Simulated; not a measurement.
# Timings for C2H7As: r²SCAN, CCSD(T) and more

C2H7As (SMILES C[CH][AsH3+]) has 10 atoms, and is taken here with a charge of +1 and with spin multiplicity 2. A run at the CCSD(T)/def2-SVP level (95 basis functions) took 17 s, on 2 threads of an Intel Xeon Platinum 8259CL (Cascade Lake).

Neighbour distances: C–As 1.89 Å, C–C 1.48 Å, As–H 1.50 to 1.51 Å, C–H 1.10 to 1.11 Å. Single points, computed with an electronic-structure code. Settings: unrestricted. Each run used 2 threads of an Intel Xeon Platinum 8259CL (Cascade Lake).

| Method | Basis | Energy (hartree) | Correlation energy (hartree) | Wall time | Notes |
| --- | --- | --- | --- | --- | --- |
| PBE0 | def2-TZVPD (191 functions) | −2315.60307 | – | 9.3 s | also forces |
| MP2 | def2-TZVPP (208 functions) | −2314.31976 | −0.58798 | 5.7 s | 11 frozen orbitals |
| CCSD(T) | def2-SVP (95 functions) | −2313.91845 | −0.55460 | 17 s | 11 frozen orbitals |

No ratio to PBE0/def2-TZVPD is drawn for MP2/def2-TZVPP or CCSD(T)/def2-SVP, since the runs differ in settings.

Another geometry was used too. Neighbour distances: C–As 1.89 Å, C–C 1.47 Å, As–H 1.46 to 1.49 Å, C–H 1.08 to 1.10 Å. Single point, run with an electronic-structure code. Settings: def2-SVP (95 functions); unrestricted; no search from other starts. r²SCAN-D4 took 2.5 s on 2 threads of an Intel Xeon Platinum 8259CL (Cascade Lake). Result: energy −2315.55648 hartree.

The CCSD(T)/def2-SVP run was launched with `dft run input.yaml --threads 2 --pin off --max-ram 4350MiB --events-out events.jsonl --progress --plain --runs-dir runs`.

Each time is the wall time of a single run on a shared host, where other jobs can slow it. The program was a development build of December 2026, and later builds may differ in speed. Unless noted, its times include a search for a lower state from other starts. The results hold for the settings shown, and need not be converged.
